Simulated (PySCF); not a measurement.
# How long does B97-2 take for C3H5N3Si?

C3H5N3Si (SMILES [SiH3]c1cnncn1) has 12 atoms, and is taken here as neutral and with spin multiplicity 1. An NMR calculation at the B97-2/pcSseg-1 level (151 basis functions) needed 13 s in PySCF, on 1 thread of an Arm Neoverse V2. Every run below took under a minute.

Neighbour distances include: Si–C 1.90 Å, N–N 1.32 Å, C–N 1.33 Å, C–C 1.41 Å. NMR calculations, computed with PySCF 2.14.0 (with in-house routines). Settings: pcSseg-1 (151 functions); density fitting. Hardware for each run: 1 thread of an Arm Neoverse V2.
- KT3: 18 s; mean C shielding 32.2 ppm, mean H shielding 24.98 ppm, HOMO–LUMO gap 2.39 eV
- PBE: 18 s; mean C shielding 18.9 ppm, mean H shielding 24.57 ppm, HOMO–LUMO gap 2.08 eV
- B97-2: 13 s; mean C shielding 23.2 ppm, mean H shielding 24.82 ppm, HOMO–LUMO gap 4.29 eV
- CAM-B3LYP: 18 s; mean C shielding 14.8 ppm, mean H shielding 24.76 ppm, HOMO–LUMO gap 7.22 eV
- mPW1PW91: 13 s; mean C shielding 19.6 ppm, mean H shielding 24.69 ppm, HOMO–LUMO gap 4.64 eV

On like hardware and at like settings, mPW1PW91 took about 0.70 times as long as PBE. A ratio under one can come from fewer iterations or a quieter host.

Each time is the wall time of a single run on a host shared with other jobs, which makes it rough. Results belong to these settings; their convergence is not shown here.
